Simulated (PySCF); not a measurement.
# C6H9N at 2 levels of theory: results, times and hardware

C6H9N (SMILES [H]N=CC(=C)CC=C) has 16 atoms, and is taken here as neutral and with spin multiplicity 1. A TDDFT calculation at the PBE0/def2-SVPD level (212 basis functions) finished in 48 s in PySCF, on 1 thread of an Arm Neoverse N1.

Neighbour distances: C–N 1.26 Å, C–C 1.32 to 1.51 Å, N–H 1.02 Å, C–H 1.08 to 1.10 Å. TDDFT calculations with polarisability, computed with PySCF 2.14.0 (with in-house routines). Settings: def2-SVPD (212 functions); density fitting.

| Method | Lowest singlet excitation (eV) | HOMO–LUMO gap (eV) | Wall time | Hardware | Notes |
| --- | --- | --- | --- | --- | --- |
| PW91 | 3.87 | 3.70 | 36 s | 1 thread, Arm Neoverse V2 | 3 singlets and 2 triplets |
| PBE0 | 4.51 | 5.98 | 48 s | 1 thread, Arm Neoverse N1 | 6 singlets and 2 triplets |

No cost ratio is given, since the runs differ in hardware and settings.

Times are wall-clock times, each measured once on a host shared with other jobs, which makes it rough. Results belong to these settings; their convergence is not shown here.
